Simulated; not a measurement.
# How long does r²SCAN take for C2H5F2NSi?

C2H5F2NSi (SMILES C=N[SiH2]C(F)F) has 11 atoms, and is taken here as neutral and with spin multiplicity 1. A run at the r²SCAN-D4/def2-SVP level (113 basis functions) finished in 2.1 s, on 2 threads of an AMD EPYC 7R43 (Zen 3). Every run below took under ten seconds.

Neighbour distances include: Si–N 1.71 Å, Si–C 1.94 Å, C–F 1.36 Å, C–N 1.25 Å. Single points, computed with an electronic-structure code. Each run used 2 threads of an AMD EPYC 7R43 (Zen 3).

| Method | Basis | Energy (hartree) | Wall time | Notes |
| --- | --- | --- | --- | --- |
| r²SCAN-D4 | def2-SVP (113 functions) | −622.58047 | 2.1 s | no search from other starts |
| HF | STO-3G (39 functions) | −613.10052 | 0.28 s |  |

No ratio is drawn from the two times, since the runs differ in settings.

The r²SCAN-D4/def2-SVP run was launched with `dft run input.yaml --threads 2 --pin off --max-ram 4350MiB --events-out events.jsonl --progress --plain --runs-dir runs`.

Each time is the wall time of a single run on a host shared with other jobs, which makes it rough. The times of the program are those of a development build of December 2026. Unless noted, its times include a search for a lower state from other starts. Results belong to these settings; their convergence is not shown here.
